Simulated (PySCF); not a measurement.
# C2H2O4Ra: results and run times by method

C2H2O4Ra has 9 atoms, and is taken here as neutral and with spin multiplicity 1. A run at the PBE0 level (134 basis functions) took 5.2 s in PySCF, on 4 threads of an Arm Neoverse V1, building on an earlier run.

Neighbour distances: Ra–O 2.71 Å, Ra–C 3.05 Å, C–O 1.27 Å, C–H 1.12 Å. Single points with forces, computed with PySCF 2.14.0. Settings: Ra CRENBL with ECP78, O def2-SVP, C def2-SVP, H def2-SVP (134 functions); density fitting; started from an earlier run. Each one ran with 4 threads of an Arm Neoverse V1.
- BLYP: 4.7 s; energy −402.18522 hartree, HOMO–LUMO gap 3.49 eV
- BP86: 4.7 s; energy −402.34699 hartree, HOMO–LUMO gap 3.91 eV
- CAM-B3LYP: 6.6 s; energy −402.12270 hartree, HOMO–LUMO gap 7.77 eV
- PBE0: 5.2 s; energy −401.88650 hartree, HOMO–LUMO gap 5.82 eV

No ratio to BLYP is drawn for CAM-B3LYP or PBE0, because of a start from an earlier run.

The PBE0 run was launched with `OMP_NUM_THREADS=4 python run.py`.

Times are wall-clock times, each measured once on a host shared with other jobs, which makes it rough. The results hold for the settings shown, and need not be converged.
